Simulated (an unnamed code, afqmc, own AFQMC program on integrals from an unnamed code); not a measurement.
# The cost of calculations on TiF2

TiF2 has 3 atoms, and is taken here as neutral and with spin multiplicity 1.

Neighbour distances: Ti–F 1.82 Å. Single points, computed with the unnamed code.

| Method | Basis | Energy (hartree) | Correlation energy (hartree) | Wall time | Hardware | Notes |
| --- | --- | --- | --- | --- | --- | --- |
| PBE | def2-SVP (59 functions) | −1048.54451 | – | 58 s | 1 thread, Arm Neoverse V1 | unrestricted |
| B97M-V | def2-SVP (59 functions) | −1048.65795 | – | 4.5 min | 1 thread, Arm Neoverse V1 | unrestricted |
| r²SCAN | def2-SVP (59 functions) | −1048.84456 | – | 81 s | 1 thread, Arm Neoverse V1 | unrestricted |
| HF | def2-SVP (59 functions) | −1047.14510 | – | 7.5 s | 1 thread, Arm Neoverse V1 | unrestricted |
| B3LYP | def2-SVP (59 functions) | −1048.97172 | – | 15 s | 1 thread, Arm Neoverse V1 | unrestricted |
| PBE0 | def2-SVP (59 functions) | −1048.56181 | – | 37 s | 1 thread, Arm Neoverse V1 | unrestricted |
| ωB97M-V | def2-SVP (59 functions) | −1048.84773 | – | 4.8 min | 1 thread, Arm Neoverse V1 | unrestricted |
| B2PLYP | def2-SVP (59 functions) | −1048.55826 | – | 33 s | 1 thread, Arm Neoverse V1 | 11 frozen orbitals; unrestricted |
| RPA@PBE | def2-SVP (59 functions) | −1047.76121 | −0.70793 | 51 s | 1 thread, Arm Neoverse V1 | 11 frozen orbitals; unrestricted |
| CCSD(T) | def2-SVP (59 functions) | −1047.56705 | −0.45103 | 3.7 s | 1 thread, Arm Neoverse V1 | 11 frozen orbitals |
| CCSD(T) | def2-TZVPP (126 functions) | −1048.09996 | −0.61183 | 7.5 s | 1 × NVIDIA H100 + 1 thread, AMD EPYC 7R13 (Zen 3) | 11 frozen orbitals |
| CCSD(T) | def2-QZVPP (207 functions) | −1048.17845 | −0.66532 | 44 s | 1 thread, Arm Neoverse V2 | 11 frozen orbitals |
| CCSDT(Q) | def2-SVP (59 functions) | −1047.57083 | −0.45480 | 2.2 min | 1 thread, Arm Neoverse V1 | 11 frozen orbitals |

At the same numerical settings on the same kind of machine, CCSDT(Q)/def2-SVP took about 35 times as long as CCSD(T)/def2-SVP. ⟨S²⟩ of the unrestricted determinant reaches 1.00, against 0.00 for a pure spin state. CCSDT(Q)/def2-SVP lies 3.78 millihartree below CCSD(T)/def2-SVP.

The geometry is the same as above. Single points, run with afqmc (an in-house AFQMC program). Settings: 18 correlated electrons; integrals made beforehand.

| Method | Basis | Energy (hartree) | Hardware | Notes |
| --- | --- | --- | --- | --- |
| AFQMC/HF | def2-SVP (59 functions) | −1047.58561 | 1 thread, Arm Neoverse V2 | phaseless, with the HF trial state; statistical error 4.39 millihartree |
| AFQMC/HF | def2-TZVP (107 functions) | −1048.10301 | 1 × NVIDIA H100 + 2 threads, AMD EPYC 7R13 (Zen 3) | phaseless, with the HF trial state; statistical error 1.25 millihartree |

Neighbour distances at the start: Ti–F 1.72 Å. Geometry optimisation, run with the unnamed code. Settings: def2-SVP (59 functions). PBE0 took 13 s on one NVIDIA H100 GPU and 1 thread of an AMD EPYC 7R13 (Zen 3). Result: energy −1048.53794 hartree, dipole 3.58 D.

The AFQMC/HF/def2-TZVP run was launched with `afqmc ham --method phaseless --trial hf --walkers 4000 --populations 20 --least-time 40 --time-step 0.005 --steps-per-block 20 --equilibration-blocks 160 --max-blocks 4000 --target-error 0.0013 --factor-cut 1e-05 --seed 3429 --taylor-order 6`.

Each time is the wall time of a single run on a host shared with other jobs, which makes it rough. Other jobs may have used the GPU too. The unnamed code was a development build of December 2026, and later builds may differ in speed. Unless noted, its times include a search for a lower state from other starts. Results belong to these settings; their convergence is not shown here.
